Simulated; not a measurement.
What HF and r²SCAN cost for NSO

NSO (SMILES [n-]1os1) has 3 atoms, and is taken here with a charge of −1 and with spin multiplicity 1. A run at the r²SCAN-D4/def2-SVPD level (70 basis functions) needed 0.74 s, on 2 threads of an Arm Neoverse V2. Every run below took under ten seconds.

Neighbour distances: S–O 1.65 Å, N–S 1.67 Å, N–O 1.47 Å. Single points, run with an electronic-structure code. Hardware for each run: 2 threads of an Arm Neoverse V2.

Method     Basis                     Energy (hartree)  Wall time  Notes
r²SCAN-D4  def2-SVPD (70 functions)  −527.71794        0.74 s     no search from other starts
HF         STO-3G (19 functions)     −520.45461        0.06 s

No cost ratio is given, since the runs differ in settings.

The r²SCAN-D4/def2-SVPD run was launched with:
    dft run input.yaml --threads 2 --pin off --max-ram 4350MiB --events-out events.jsonl --progress --plain --runs-dir runs

Times are wall-clock times, each measured once on a shared host, where other jobs can slow it. The program was a development build of December 2026, and later builds may differ in speed. Unless noted, its times include a search for a lower state from other starts. Results belong to these settings; their convergence is not shown here.
